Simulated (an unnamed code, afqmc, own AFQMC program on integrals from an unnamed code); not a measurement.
# The cost of calculations on GeSi2H5

GeSi2H5 has 8 atoms, and is taken here as neutral and with spin multiplicity 2.

Neighbour distances: Ge–Si 2.37 to 2.46 Å, Si–Si 2.32 Å, Ge–H 1.54 Å, Si–H 1.49 to 1.51 Å. Single points, run with the unnamed code. Settings: unrestricted.

| Method | Basis | Energy (hartree) | Correlation energy (hartree) | Wall time | Hardware | Notes |
| --- | --- | --- | --- | --- | --- | --- |
| PBE | def2-TZVP (152 functions) | −2658.32223 | – | 5.5 s | 1 thread, AMD EPYC 7R13 (Zen 3) |  |
| r²SCAN | def2-TZVP (152 functions) | −2658.87794 | – | 12 s | 1 thread, AMD EPYC 7R13 (Zen 3) |  |
| B3LYP | def2-TZVP (152 functions) | −2659.02719 | – | 8.5 s | 1 thread, AMD EPYC 7R13 (Zen 3) |  |
| PBE0 | def2-TZVP (152 functions) | −2658.43299 | – | 9.0 s | 1 thread, AMD EPYC 7R13 (Zen 3) |  |
| ωB97M-V | def2-TZVP (152 functions) | −2658.75811 | – | 30 s | 1 thread, AMD EPYC 7R13 (Zen 3) |  |
| B2PLYP | def2-TZVP (152 functions) | −2658.26545 | – | 13 s | 1 thread, AMD EPYC 7R13 (Zen 3) | 24 frozen orbitals |
| CCSD(T) | def2-TZVPP (202 functions) | −2656.50042 | −0.41595 | 10 s | 1 × NVIDIA H100 + 1 thread, AMD EPYC 7R13 (Zen 3) | 24 frozen orbitals |
| CCSD(T) | def2-QZVPP (379 functions) | −2656.58052 | −0.43720 | 41 s | 1 × NVIDIA H100 + 1 thread, AMD EPYC 7R13 (Zen 3) | 24 frozen orbitals |

No ratio to PBE/def2-TZVP is drawn for the higher levels, because of different hardware or settings or searches for a lower state.

The geometry is the same as above. Single point, computed with afqmc (an in-house AFQMC program). Settings: def2-TZVP (152 functions); unrestricted; 17 correlated electrons; integrals made beforehand; AFQMC/CISD (phaseless, with the CISD trial state; statistical error 0.30 millihartree). Result: energy −2656.48698 hartree.

Neighbour distances at the start: Ge–Si 2.42 to 2.48 Å, Si–Si 2.34 Å, Ge–H 1.55 Å, Si–H 1.47 Å. Geometry optimisation, computed with the unnamed code. Settings: def2-SVP (93 functions); unrestricted. PBE0 took 39 s on one NVIDIA H100 GPU and 1 thread of an AMD EPYC 7R13 (Zen 3). Result: energy −2657.96991 hartree, dipole 0.56 D.

The AFQMC/CISD/def2-TZVP run was launched with `afqmc ham --method phaseless --trial cisd --walkers 700 --populations 10 --least-time 60 --time-step 0.005 --steps-per-block 50 --equilibration-blocks 28 --max-blocks 4000 --target-error 0.00024 --factor-cut 1e-05 --start spin_pure --seed 741 --release-times 0.24,0.51,0.99,1.5 --release-step 0.03 --release-every 4 --taylor-order 6`.

Each time is the wall time of a single run on a shared host, where other jobs can slow it. Other jobs may have used the GPU too. The unnamed code was a development build of December 2026, and later builds may differ in speed. Unless noted, its times include a search for a lower state from other starts. The results hold for the settings shown, and need not be converged.
